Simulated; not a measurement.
# C3H7NO: results and run times by method

C3H7NO (SMILES C=C(N)OC) has 12 atoms, and is taken here as neutral and with spin multiplicity 1. A run at the CCSD(T)/def2-TZVPP level (253 basis functions) finished in 4.1 min, on 4 threads of an Arm Neoverse N1. Every run below took under five minutes.

Neighbour distances include: C–O 1.35 to 1.41 Å, C–N 1.38 Å, C–C 1.34 Å, N–H 1.01 Å. Single points, run with an electronic-structure code. Each one ran with 4 threads of an Arm Neoverse N1.

| Method | Basis | Energy (hartree) | Correlation energy (hartree) | HOMO–LUMO gap (eV) | Dipole (D) | Wall time | Notes |
| --- | --- | --- | --- | --- | --- | --- | --- |
| BLYP-D4 | def2-TZVPP (253 functions) | −248.50783 | – | 4.84 | – | 3.4 s |  |
| revPBE-D4 | def2-TZVPP (253 functions) | −248.53007 | – | 4.98 | – | 3.2 s |  |
| B97M-V | def2-TZVPP (253 functions) | −248.55047 | – | 5.48 | – | 13 s |  |
| r²SCAN-D4 | def2-TZVPP (253 functions) | −248.44186 | – | 5.72 | 1.10 | 7.0 s | also forces |
| HF | aug-cc-pVDZ (178 functions) | −246.99448 | – | – | – | 1.1 s |  |
| BHLYP-D4 | def2-TZVPP (253 functions) | −248.44233 | – | 8.72 | – | 4.0 s |  |
| HSE06-D4 | def2-TZVPP (253 functions) | −248.28448 | – | 6.26 | – | 4.1 s |  |
| PBE0-D4 | def2-TZVPP (253 functions) | −248.29826 | – | 7.04 | – | 4.0 s |  |
| B2PLYP | def2-TZVPP (253 functions) | −248.37742 | – | – | – | 8.0 s | 5 frozen orbitals |
| MP2 | def2-TZVPD (251 functions) | −247.99411 | −0.93366 | – | – | 55 s | 5 frozen orbitals; also forces |
| RPA@PBE | def2-TZVPP (253 functions) | −248.53040 | −1.52106 | – | – | 8.0 s | 5 frozen orbitals |
| CCSD(T) | def2-TZVPP (253 functions) | −248.08355 | −1.02085 | – | – | 4.1 min | 5 frozen orbitals |

At the same numerical settings on the same kind of machine, B2PLYP/def2-TZVPP took about 2.3 times as long as BLYP-D4/def2-TZVPP, RPA@PBE/def2-TZVPP about 2.3 times and CCSD(T)/def2-TZVPP about 73 times. No ratio to BLYP-D4/def2-TZVPP is drawn for r²SCAN-D4/def2-TZVPP or MP2/def2-TZVPD, since the runs differ in settings.

The CCSD(T)/def2-TZVPP run was launched with `dft run in.yaml --threads 4 --pin off --events-out ev --progress --plain --max-ram 10444MiB`.

Each time is the wall time of a single run on a host shared with other jobs, which makes it rough. The program was a development build of December 2026, and later builds may differ in speed. Unless noted, its times include a search for a lower state from other starts. The results hold for the settings shown, and need not be converged.
